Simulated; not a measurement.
# The cost of calculations on CHSi

CHSi has 3 atoms, and is taken here with a charge of +1 and with spin multiplicity 3, which need not be its ground state. A run at the CCSDT(Q)/cc-pVTZ level (78 basis functions) took 22 s, on one NVIDIA H100 GPU and 2 threads of an AMD EPYC 7R13 (Zen 3). Every run below took under a minute.

Neighbour distances: Si–C 1.89 Å, C–H 1.10 Å. Single points, computed with an electronic-structure code.

| Method | Basis | Energy (hartree) | Correlation energy (hartree) | Wall time | Hardware | Notes |
| --- | --- | --- | --- | --- | --- | --- |
| PBE | cc-pVTZ (78 functions) | −327.53843 | – | 0.88 s | 1 thread, AMD EPYC 7R13 (Zen 3) | unrestricted |
| r²SCAN | cc-pVTZ (78 functions) | −327.68617 | – | 2.2 s | 1 thread, AMD EPYC 7R13 (Zen 3) | unrestricted |
| HF | cc-pVTZ (78 functions) | −326.99792 | – | 1.7 s | 1 thread, AMD EPYC 7R13 (Zen 3) | unrestricted |
| B3LYP | cc-pVTZ (78 functions) | −327.76153 | – | 1.1 s | 1 thread, AMD EPYC 7R13 (Zen 3) | unrestricted |
| PBE0 | cc-pVTZ (78 functions) | −327.56647 | – | 0.98 s | 1 thread, AMD EPYC 7R13 (Zen 3) | unrestricted |
| ωB97M-V | cc-pVTZ (78 functions) | −327.71013 | – | 3.5 s | 1 thread, AMD EPYC 7R13 (Zen 3) | unrestricted |
| B2PLYP | cc-pVTZ (78 functions) | −327.58613 | – | 3.2 s | 1 thread, AMD EPYC 7R13 (Zen 3) | 6 frozen orbitals; unrestricted |
| MP2 | 6-31G (24 functions) | −327.00677 | −0.08096 | 0.24 s | 1 thread, Intel Xeon 6975P-C (Granite Rapids) | 6 frozen orbitals; unrestricted; also forces |
| RPA@PBE | cc-pVTZ (78 functions) | −327.33323 | −0.36173 | 1.4 s | 1 thread, AMD EPYC 7R13 (Zen 3) | 6 frozen orbitals; unrestricted |
| CCSD(T) | cc-pVTZ (78 functions) | −327.20685 | −0.20891 | 4.1 s | 1 thread, AMD EPYC 7R13 (Zen 3) | 6 frozen orbitals; unrestricted |
| CCSD(T) | def2-QZVPP (157 functions) | −327.22278 | −0.21853 | 11 s | 1 × NVIDIA H100 + 2 threads, AMD EPYC 7R13 (Zen 3) | 6 frozen orbitals; unrestricted |
| CCSDT(Q) | cc-pVTZ (78 functions) | −327.20912 | −0.21118 | 22 s | 1 × NVIDIA H100 + 2 threads, AMD EPYC 7R13 (Zen 3) | 6 frozen orbitals; unrestricted |
| CCSDTQ | cc-pVDZ (37 functions) | −327.15759 | −0.17931 | 24 s | 1 × NVIDIA H100 + 2 threads, AMD EPYC 7R13 (Zen 3) | 6 frozen orbitals; unrestricted |
| full CI | 6-31G (24 functions) | −327.03993 | – | 18 s | 1 thread, Intel Xeon 6975P-C (Granite Rapids) | 6 frozen orbitals; restricted open-shell |

No ratio to PBE/cc-pVTZ is drawn for the higher levels, because of different hardware or settings or searches for a lower state. ⟨S²⟩ of the unrestricted determinant reaches 2.16, against 2.00 for a pure spin state. CCSDT(Q)/cc-pVTZ lies 2.27 millihartree below CCSD(T)/cc-pVTZ. The T1 diagnostic reaches 0.051, so coupled cluster is less dependable here than usual.

Another geometry was used too. Neighbour distances: Si–C 1.68 Å, C–H 1.08 Å. Single points, run with an electronic-structure code.

| Method | Basis | Energy (hartree) | Wall time | Hardware | Notes |
| --- | --- | --- | --- | --- | --- |
| PBE | cc-pVDZ (37 functions) | −327.51672 | 1.2 s | 1 thread, AMD EPYC 7R13 (Zen 3) | unrestricted |
| MRCISD+Q(4,4) | 6-31G (24 functions) | −327.02714 | 1.5 s | 1 thread, Arm Neoverse V2 | frozen core; restricted open-shell |

No ratio is drawn from the two times, since the runs differ in hardware and settings.

The CCSDT(Q)/cc-pVTZ run was launched with `dft run in.yaml --threads 2 --pin off --events-out ev --progress --plain --max-ram 16896MiB --backend cuda --devices 0, --max-vram 18GiB`.

Times are wall-clock times, each measured once on a shared host, where other jobs can slow it. Other jobs may have used the GPU too. The times of the program are those of a development build of December 2026. Unless noted, its times include a search for a lower state from other starts. Results belong to these settings; their convergence is not shown here.
